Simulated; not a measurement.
# SiO2 at 2 levels of theory: results, times and hardware

The system is a periodic cell of composition SiO2. A run at the PBE0 level (72 atoms, 1×1×1 shifted k mesh) took 15 s, on one NVIDIA GB300 GPU and 8 threads of an Arm Neoverse V2. Every run below took under a minute.

Cell: 72 atoms, space group P1, edges of 8.389, 8.389 and 8.036 Å, angles of 90°, 7.85 Å³ per atom. Single points with forces, populations and analysis of states, computed with an electronic-structure code. Settings: plane waves to 420 eV with PAW; a 1×1×1 shifted k mesh; no spin polarisation; symmetry off. Each one ran with one NVIDIA GB300 GPU and 8 threads of an Arm Neoverse V2.
- PBEsol (also stress): 2.7 s; gap 2.79 eV, largest force 51.335 eV/Å
- PBE0: 15 s; gap 5.44 eV, largest force 52.162 eV/Å

No ratio is drawn from the two times, since the runs differ in settings. From PBEsol to PBE0 the gap goes from 2.79 to 5.44 eV. The forces show that the atoms are well away from equilibrium.

Times are wall-clock times, each measured once on a host shared with other jobs, which makes it rough. Other jobs may have used the GPU too. The program was a development build of December 2026, and later builds may differ in speed. Gaps are read on the k mesh, which can miss the band edges. The 1×1×1 mesh is coarse, and a denser one would cost more. The results hold for the settings shown, and need not be converged.
